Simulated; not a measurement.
# C3H7ClOSi at 3 levels of theory: results, times and hardware

C3H7ClOSi (SMILES C[SiH](Cl)CC=O) has 13 atoms, and is taken here as neutral and with spin multiplicity 1. A run at the CCSD(T)/def2-SVP level (127 basis functions) finished in 20 s, on 2 threads of an Arm Neoverse V2. Every run below took under a minute.

Neighbour distances include: Si–Cl 2.09 Å, Si–C 1.87 to 1.91 Å, C–O 1.22 Å, C–C 1.50 Å. Single points, run with an electronic-structure code. Each run used 2 threads of an Arm Neoverse V2.

| Method | Basis | Energy (hartree) | Correlation energy (hartree) | Wall time | Notes |
| --- | --- | --- | --- | --- | --- |
| MP2 | def2-TZVPP (306 functions) | −942.18740 | −1.04696 | 9.6 s | 14 frozen orbitals |
| CCSD(T) | def2-SVP (127 functions) | −941.56843 | −0.91311 | 20 s | 14 frozen orbitals |

No cost ratio is given, since the runs differ in settings.

Another geometry was used too. Neighbour distances include: Si–Cl 2.02 Å, Si–C 1.89 to 1.93 Å, C–O 1.20 Å, C–C 1.48 Å. Single point, computed with an electronic-structure code. Settings: def2-SVP (127 functions); no search from other starts. r²SCAN-D4 took 2.4 s on 2 threads of an Arm Neoverse V2. Result: energy −942.96305 hartree, HOMO–LUMO gap 4.36 eV.

The CCSD(T)/def2-SVP run was launched with `dft run input.yaml --threads 2 --pin off --max-ram 5220MiB --events-out events.jsonl --progress --plain --runs-dir runs`.

Times are wall-clock times, each measured once on a host shared with other jobs, which makes it rough. The program was a development build of December 2026, and later builds may differ in speed. Unless noted, its times include a search for a lower state from other starts. Results belong to these settings; their convergence is not shown here.
